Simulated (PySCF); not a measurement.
# C5H10AsN at 2 levels of theory: results, times and hardware

C5H10AsN (SMILES CN=CC1C[AsH]C1) has 17 atoms, and is taken here as neutral and with spin multiplicity 1. An NMR calculation at the PBE0/pcSseg-1 level (193 basis functions) needed 28 s in PySCF, on 1 thread of an Intel Xeon Platinum 8488C (Sapphire Rapids). Every run below took under a minute.

Neighbour distances include: C–As 1.99 to 2.00 Å, C–N 1.25 to 1.43 Å, C–C 1.50 to 1.54 Å, As–H 1.51 Å. NMR calculations, run with PySCF 2.14.0 (with in-house routines). Settings: density fitting. Each one ran with 1 thread of an Intel Xeon Platinum 8488C (Sapphire Rapids).
- PBE (6-31G*, 136 functions): 26 s; mean C shielding 136.2 ppm, mean H shielding 28.61 ppm, HOMO–LUMO gap 4.05 eV
- PBE0 (pcSseg-1, 193 functions): 28 s; mean C shielding 127.4 ppm, mean H shielding 28.08 ppm, HOMO–LUMO gap 6.38 eV

No ratio is drawn from the two times, since the runs differ in settings.

Times are wall-clock times, each measured once on a host shared with other jobs, which makes it rough. Results belong to these settings; their convergence is not shown here.
